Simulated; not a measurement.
# What r²SCAN and CCSD(T) cost for C5H4ClFS

C5H4ClFS (SMILES FCc1ccc(Cl)s1) has 12 atoms, and is taken here as neutral and with spin multiplicity 1. A run at the CCSD(T)/def2-SVP level (140 basis functions) took 26 s, on 4 threads of an Intel Xeon Platinum 8375C (Ice Lake). Every run below took under a minute.

Neighbour distances include: C–Cl 1.73 Å, C–S 1.75 Å, C–F 1.38 Å, C–C 1.37 to 1.50 Å. Single points, run with an electronic-structure code. Hardware for each run: 4 threads of an Intel Xeon Platinum 8375C (Ice Lake).
- MP2 (def2-TZVPP, 326 functions; 16 frozen orbitals): 12 s; energy −1149.64775 hartree, correlation energy −1.40733 hartree
- CCSD(T) (def2-SVP, 140 functions; 16 frozen orbitals): 26 s; energy −1148.80068 hartree, correlation energy −1.19799 hartree

No cost ratio is given, since the runs differ in settings.

Another geometry was used too. Neighbour distances include: C–Cl 1.71 Å, C–S 1.74 Å, C–F 1.37 Å, C–C 1.36 to 1.49 Å. Single point, run with an electronic-structure code. Settings: def2-SVP (140 functions); no search from other starts. r²SCAN-D4 took 1.3 s on 4 threads of an Intel Xeon Platinum 8375C (Ice Lake). Result: energy −1150.45322 hartree.

The CCSD(T)/def2-SVP run was launched with `dft run input.yaml --threads 4 --pin off --max-ram 7830MiB --events-out events.jsonl --progress --plain --runs-dir runs`.

Each time is the wall time of a single run on a host shared with other jobs, which makes it rough. The program was a development build of December 2026, and later builds may differ in speed. Unless noted, its times include a search for a lower state from other starts. The results hold for the settings shown, and need not be converged.
